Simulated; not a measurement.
CH4BLiSi at 6 levels of theory: results, times and hardware

CH4BLiSi has 8 atoms, and is taken here as neutral and with spin multiplicity 1. A run at the CCSD(T)/def2-TZVPP level (179 basis functions) took 33 s, on 2 threads of an Arm Neoverse V1. Every run below took under a minute.

Neighbour distances include: Si–C 1.70 Å, B–Si 2.25 Å, Li–Si 2.40 Å, B–C 1.59 Å. Single points, run with an electronic-structure code. Settings: def2-TZVPP (179 functions). Each run used 2 threads of an Arm Neoverse V1.

Method     Energy (hartree)  Correlation energy (hartree)  HOMO–LUMO gap (eV)  Wall time  Notes
PBE-D4     −362.05896        –                             –                   2.1 s
r²SCAN-D4  −362.25009        –                             –                   4.8 s
B3LYP-D4   −362.36603        –                             –                   2.9 s
PBE0-D4    −362.09814        –                             3.02                2.9 s
ωB97M-V    −362.25120        –                             –                   10 s
CCSD(T)    −361.69883        −0.51045                      –                   33 s       7 frozen orbitals

With matching settings and hardware, r²SCAN-D4 took about 2.3 times as long as PBE-D4, ωB97M-V about 4.9 times and CCSD(T) about 16 times.

The CCSD(T) run was launched with:
    dft run in.yaml --threads 2 --pin off --events-out ev --progress --plain --max-ram 4352MiB

Each time is the wall time of a single run on a shared host, where other jobs can slow it. The program was a development build of December 2026, and later builds may differ in speed. Unless noted, its times include a search for a lower state from other starts. Results belong to these settings; their convergence is not shown here.
